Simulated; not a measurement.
Timings for C2H8FN2Y: PBE, CCSD(T) and more

C2H8FN2Y has 14 atoms, and is taken here as neutral and with spin multiplicity 1. A run at the CCSD(T)/def2-TZVPP level (323 basis functions) finished in 12 s, on one NVIDIA H100 GPU and 2 threads of an AMD EPYC 7R13 (Zen 3). Every run below took under a minute.

Neighbour distances include: Y–F 2.02 Å, Y–N 2.14 to 2.15 Å, Y–C 3.13 to 3.23 Å, C–N 1.44 Å. Single points, computed with an electronic-structure code. Settings: core potential. Each run used one NVIDIA H100 GPU and 2 threads of an AMD EPYC 7R13 (Zen 3).

Method     Basis                       Energy (hartree)  Correlation energy (hartree)  HOMO–LUMO gap (eV)  Dipole (D)  Wall time  Notes
PBE-D4     def2-TZVPP (323 functions)  −328.64099        –                             2.52                1.99        4.3 s      also forces
r²SCAN-D4  def2-TZVPP (323 functions)  −328.83367        –                             3.15                1.99        4.5 s      also forces
B3LYP-D4   def2-TZVPP (323 functions)  −329.00832        –                             3.93                2.03        6.0 s      also forces
PBE0-D4    def2-TZVPP (323 functions)  −328.64083        –                             4.46                –           3.8 s
ωB97X-V    def2-TZVPP (323 functions)  −328.85335        –                             8.46                –           7.0 s
B2PLYP     def2-TZVPP (323 functions)  −328.67444        –                             –                   –           3.6 s      5 frozen orbitals
MP2        def2-QZVPP (606 functions)  −328.33095        −1.42967                      –                   –           6.0 s      5 frozen orbitals
CCSD(T)    def2-TZVPP (323 functions)  −328.27029        −1.38716                      –                   –           12 s       5 frozen orbitals

No ratio to PBE-D4/def2-TZVPP is drawn for the higher levels, because of different settings or a GPU on a shared host. A busy host probably lengthened several of these runs.

The CCSD(T)/def2-TZVPP run was launched with:
    dft run in.yaml --threads 2 --pin off --events-out ev --progress --plain --max-ram 22528MiB --backend cuda --devices 0, --max-vram 18GiB

Each time is the wall time of a single run on a shared host, where other jobs can slow it. Other jobs may have used the GPU too. The times of the program are those of a development build of December 2026. Unless noted, its times include a search for a lower state from other starts. The results hold for the settings shown, and need not be converged.
